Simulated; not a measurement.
# CH2NSe: results and run times by method

CH2NSe (SMILES [C][Se].[NH2-]) has 5 atoms, and is taken here with a charge of −1 and with spin multiplicity 1. A run at the CCSD(T)/def2-SVPD level (97 basis functions) needed 29 s, on 1 thread of an Intel Xeon at 2.5 GHz (Skylake/Cascade Lake). Every run below took under a minute.

Neighbour distances: C–Se 1.65 Å, N–H 1.03 Å. No bond of normal length joins CSe and NH2, which come within 2.37 Å. Single points, run with an electronic-structure code. Each run used 1 thread of an Intel Xeon at 2.5 GHz (Skylake/Cascade Lake).

| Method | Basis | Energy (hartree) | Correlation energy (hartree) | Wall time | Notes |
| --- | --- | --- | --- | --- | --- |
| PBE-D3(BJ) | def2-SVP (70 functions) | −2494.60568 | – | 4.2 s |  |
| SVWN5 | def2-SVP (70 functions) | −2490.84542 | – | 3.3 s |  |
| B97M-V | def2-SVP (70 functions) | −2494.62477 | – | 14 s |  |
| r²SCAN-D4 | def2-SVP (70 functions) | −2495.01120 | – | 10 s |  |
| HF | def2-SVP (70 functions) | −2492.71426 | – | 1.9 s |  |
| B3LYP | def2-SVP (70 functions) | −2495.10123 | – | 6.6 s |  |
| r²SCAN50-D4 | def2-SVP (70 functions) | −2494.92926 | – | 8.4 s |  |
| ωB97M-V | def2-SVP (70 functions) | −2494.86992 | – | 18 s |  |
| B2PLYP | def2-SVP (70 functions) | −2494.57370 | – | 14 s | 11 frozen orbitals |
| MP2 | def2-SVP (70 functions) | −2493.25735 | −0.54309 | 9.6 s | 11 frozen orbitals |
| RPA@PBE | def2-SVP (70 functions) | −2493.55174 | −0.89548 | 18 s | 11 frozen orbitals |
| CCSD(T) | def2-SVPD (97 functions) | −2493.38387 | −0.62644 | 29 s | 11 frozen orbitals |

No ratio to PBE-D3(BJ)/def2-SVP is drawn for the higher levels, because of different settings or searches for a lower state. The T1 diagnostic reaches 0.046, so coupled cluster is less dependable here than usual. A busy host probably lengthened the run of B2PLYP/def2-SVP.

The CCSD(T)/def2-SVPD run was launched with `dft run in.yaml --threads 1 --pin off --max-ram 2610MiB --events-out events.jsonl --progress --plain --runs-dir runs`.

Times are wall-clock times, each measured once on a shared host, where other jobs can slow it. The times of the program are those of a development build of December 2026. Unless noted, its times include a search for a lower state from other starts. The results hold for the settings shown, and need not be converged.
